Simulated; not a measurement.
What LDA and CCSD(T) cost for C8H8O3

C8H8O3 (SMILES COc1ccc(C(=O)O)cc1) has 19 atoms, and is taken here as neutral and with spin multiplicity 1. A run at the CCSD(T)/def2-TZVPP level (453 basis functions) needed 28 s, on one NVIDIA H100 GPU and 4 threads of an AMD EPYC 7R13 (Zen 3). Every run below took under a minute.

Neighbour distances: C–O 1.21 to 1.41 Å, C–C 1.37 to 1.47 Å, O–H 0.97 Å, C–H 1.08 to 1.09 Å. Single points, run with an electronic-structure code. Each run used one NVIDIA H100 GPU and 4 threads of an AMD EPYC 7R13 (Zen 3).

Method      Basis                       Energy (hartree)  Correlation energy (hartree)  HOMO–LUMO gap (eV)  Dipole (D)  Wall time  Notes
LDA         def2-TZVPP (453 functions)  −531.14000        –                             3.76                –           2.1 s
revPBE-D4   def2-TZVPP (453 functions)  −535.47264        –                             3.83                –           2.2 s
B97M-V      def2-TZVPP (453 functions)  −535.52159        –                             4.25                –           3.1 s
r²SCAN-D4   def2-TZVPP (453 functions)  −535.28828        –                             4.14                3.77        2.8 s      also forces
HSE06-D4    def2-TZVPP (453 functions)  −534.94826        –                             4.94                –           2.4 s
PBE0-D4     def2-TZVPP (453 functions)  −534.97642        –                             5.70                –           4.0 s
r²SCAN0-D4  def2-TZVPP (453 functions)  −535.21588        –                             5.92                –           2.4 s
PBE-QIDH    def2-TZVPP (453 functions)  −534.87375        –                             –                   –           4.7 s      11 frozen orbitals
MP2         def2-QZVPP (867 functions)  −534.53549        −2.09350                      –                   –           6.0 s      11 frozen orbitals
RPA@PBE     def2-TZVPP (453 functions)  −535.34476        −3.04151                      –                   –           3.5 s      11 frozen orbitals
CCSD(T)     def2-TZVPP (453 functions)  −534.49859        −2.07937                      –                   –           28 s       11 frozen orbitals

No ratio to LDA/def2-TZVPP is drawn for the higher levels, because of different settings or a GPU on a shared host.

The CCSD(T)/def2-TZVPP run was launched with:
    dft run in.yaml --threads 4 --pin off --events-out ev --progress --plain --max-ram 46080MiB --backend cuda --devices 0, --max-vram 37GiB

Each time is the wall time of a single run on a host shared with other jobs, which makes it rough. Other jobs may have used the GPU too. The program was a development build of December 2026, and later builds may differ in speed. Unless noted, its times include a search for a lower state from other starts. Results belong to these settings; their convergence is not shown here.
